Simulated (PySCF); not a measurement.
# How long does PBE0 take for C7H6Br?

C7H6Br (SMILES [CH2+]c1ccccc1Br) has 14 atoms, and is taken here with a charge of +1 and with spin multiplicity 1. An NMR calculation at the PBE0/pcSseg-1 level (190 basis functions) finished in 3.2 min in PySCF, on 1 thread of an Intel Xeon at 2.5 GHz.

Neighbour distances: C–Br 1.87 Å, C–C 1.36 to 1.45 Å, C–H 1.08 Å. NMR calculations with field gradients and a triplet excitation, computed with PySCF 2.14.0 (with in-house routines). Settings: pcSseg-1 (190 functions); density fitting.
- HCTH407 (also fields on a grid): 86 s on 1 thread of an Arm Neoverse N1; mean C shielding 24.4 ppm, mean H shielding 23.12 ppm, HOMO–LUMO gap 1.65 eV
- PBE0: 3.2 min on 1 thread of an Intel Xeon at 2.5 GHz; mean C shielding 19.9 ppm, mean H shielding 22.78 ppm, HOMO–LUMO gap 3.30 eV

No cost ratio is given, since the runs differ in hardware and settings. A busy host probably lengthened the run of PBE0.

Times are wall-clock times, each measured once on a host shared with other jobs, which makes it rough. Results belong to these settings; their convergence is not shown here.
